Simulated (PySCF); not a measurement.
# The cost of calculations on H2S2

H2S2 has 4 atoms, and is taken here with a charge of −1 and with spin multiplicity 2. A run at the CCSD(T)/ma-def2-TZVP level (94 basis functions) took 68 s in PySCF, on 1 thread of an Intel Xeon Platinum 8259CL (Cascade Lake). Every run below took under five minutes.

Neighbour distances: S–S 2.08 Å, S–H 1.35 Å. Single points, computed with PySCF 2.14.0 (with in-house routines). Settings: ma-def2-TZVP (94 functions); unrestricted. Each run used 1 thread of an Intel Xeon Platinum 8259CL (Cascade Lake).
- HF (density fitting): 0.62 s; energy −796.20436 hartree
- PBE0-D3(BJ) (density fitting): 2.5 s; energy −797.32276 hartree
- MP2 (10 frozen orbitals): 2.6 s; energy −796.57323 hartree, correlation energy −0.36888 hartree
- CCSD(T) (10 frozen orbitals): 68 s; energy −796.62782 hartree, correlation energy −0.42347 hartree

No ratio to HF is drawn for PBE0-D3(BJ), MP2 or CCSD(T), because of different settings or a very short run. The highest filled level lies above zero in at least one run, where the extra charge is then held only by the finite basis. MP2 gives 87 % of the correlation energy of CCSD(T). The T1 diagnostic reaches 0.045, so coupled cluster is less dependable here than usual.

Times are wall-clock times, each measured once on a shared host, where other jobs can slow it. Results belong to these settings; their convergence is not shown here.
